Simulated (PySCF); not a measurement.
# C4N4S4Tm at 2 levels of theory: results, times and hardware

C4N4S4Tm has 13 atoms, and is taken here with a charge of −1 and with spin multiplicity 1. A run at the B3LYP level (217 basis functions) finished in 56 s in PySCF, on 4 threads of an Intel Xeon at 2.5 GHz (Skylake/Cascade Lake), building on an earlier run. Every run below took under a minute.

Neighbour distances: Tm–N 2.21 Å, C–S 1.60 Å, C–N 1.19 Å. Single points with forces, run with PySCF 2.14.0. Settings: Tm lcecp-1-SVP with ECP58, N def2-SVP, C def2-SVP, S def2-SVP (217 functions); density fitting; 12 f electrons in the core, outside the multiplicity; started from an earlier run. Each run used 4 threads of an Intel Xeon at 2.5 GHz (Skylake/Cascade Lake).
- BLYP: 49 s; energy −2002.52446 hartree, HOMO–LUMO gap 3.95 eV
- B3LYP: 56 s; energy −2002.70647 hartree, HOMO–LUMO gap 5.44 eV

No ratio is drawn from the two times, because of a start from an earlier run.

The B3LYP run was launched with `OMP_NUM_THREADS=4 python run.py`.

Times are wall-clock times, each measured once on a shared host, where other jobs can slow it. Results belong to these settings; their convergence is not shown here.
